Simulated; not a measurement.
# C3H7ClGe at 3 levels of theory: results, times and hardware

C3H7ClGe (SMILES [Cl][GeH]1[CH2]C[CH2]1) has 12 atoms, and is taken here as neutral and with spin multiplicity 1. A run at the CCSD(T)/def2-SVP level (127 basis functions) took 23 s, on 2 threads of an Intel Xeon at 2.7 GHz. Every run below took under a minute.

Neighbour distances include: Ge–Cl 2.19 Å, Ge–C 1.99 Å, C–C 1.56 Å, Ge–H 1.55 Å. Single points, computed with an electronic-structure code. Hardware for each run: 2 threads of an Intel Xeon at 2.7 GHz.

| Method | Basis | Energy (hartree) | Correlation energy (hartree) | Wall time | Notes |
| --- | --- | --- | --- | --- | --- |
| MP2 | def2-TZVPP (281 functions) | −2653.58292 | −0.95942 | 14 s | 17 frozen orbitals |
| CCSD(T) | def2-SVP (127 functions) | −2652.92757 | −0.85569 | 23 s | 17 frozen orbitals |

No cost ratio is given, since the runs differ in settings.

Another geometry was used too. Neighbour distances include: Ge–Cl 2.12 Å, Ge–C 2.01 Å, C–C 1.54 Å, Ge–H 1.54 Å. Single point, run with an electronic-structure code. Settings: def2-SVP (127 functions); no search from other starts. r²SCAN-D4 took 2.7 s on 2 threads of an Intel Xeon at 2.7 GHz. Result: energy −2655.15657 hartree.

The CCSD(T)/def2-SVP run was launched with `dft run input.yaml --threads 2 --pin off --max-ram 4350MiB --events-out events.jsonl --progress --plain --runs-dir runs`.

Each time is the wall time of a single run on a shared host, where other jobs can slow it. The program was a development build of December 2026, and later builds may differ in speed. Unless noted, its times include a search for a lower state from other starts. The results hold for the settings shown, and need not be converged.
